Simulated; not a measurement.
# C3H8Al at 2 levels of theory: results, times and hardware

C3H8Al has 12 atoms, and is taken here with a charge of +1 and with spin multiplicity 1. A run at the r²SCAN-D4/def2-SVP level (100 basis functions) needed 3.6 s, on 1 thread of an Arm Neoverse V2. Every run below took under ten seconds.

Neighbour distances: Al–C 2.32 Å, C–C 1.49 to 1.56 Å, Al–H 1.52 Å, C–H 1.08 to 1.10 Å. Single points, computed with an electronic-structure code. Hardware for each run: 1 thread of an Arm Neoverse V2.
- r²SCAN-D4 (def2-SVP, 100 functions; no search from other starts): 3.6 s; energy −360.97083 hartree
- HF (STO-3G, 32 functions): 0.18 s; energy −355.66152 hartree

No cost ratio is given, since the runs differ in settings.

The r²SCAN-D4/def2-SVP run was launched with `dft run input.yaml --threads 1 --pin off --max-ram 2610MiB --events-out events.jsonl --progress --plain --runs-dir runs`.

Times are wall-clock times, each measured once on a host shared with other jobs, which makes it rough. The times of the program are those of a development build of December 2026. Unless noted, its times include a search for a lower state from other starts. Results belong to these settings; their convergence is not shown here.
